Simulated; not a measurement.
# How long does PBE-QIDH take for C24H8CrN16?

C24H8CrN16 has 49 atoms, and is taken here as neutral and with spin multiplicity 5, which need not be its ground state. A run at the PBE-QIDH/def2-SVP level (631 basis functions) needed 34 s, on one NVIDIA H100 GPU and 2 threads of an AMD EPYC 7R13 (Zen 3), building on an earlier run. Every run below took under a minute.

Neighbour distances: Cr–N 1.99 Å, C–N 1.32 to 1.38 Å, C–C 1.41 to 1.46 Å, C–H 1.10 Å. Single points, computed with an electronic-structure code. Settings: def2-SVP (631 functions); unrestricted; no search from other starts; density fitting; started from an earlier run. Each run used one NVIDIA H100 GPU and 2 threads of an AMD EPYC 7R13 (Zen 3).
- PBE-D4: 11 s; energy −2836.44118 hartree
- r²SCAN-D4 (also forces): 13 s; energy −2837.64763 hartree
- HF: 12 s; energy −2826.64484 hartree
- PBE0-D4: 13 s; energy −2836.44636 hartree
- PBE-QIDH (45 frozen orbitals): 34 s; energy −2835.34251 hartree

No ratio to PBE-D4 is drawn for r²SCAN-D4, PBE0-D4 or PBE-QIDH, because of different settings or a start from an earlier run. ⟨S²⟩ of the unrestricted determinant reaches 9.86, against 6.00 for a pure spin state.

The PBE-QIDH run was launched with `dft run in.yaml --threads 2 --pin off --events-out ev --progress --plain --max-ram 31744MiB --backend cuda --devices 0, --max-vram 18GiB`.

Times are wall-clock times, each measured once on a host shared with other jobs, which makes it rough. Other jobs may have used the GPU too. The program was a development build of December 2026, and later builds may differ in speed. Results belong to these settings; their convergence is not shown here.
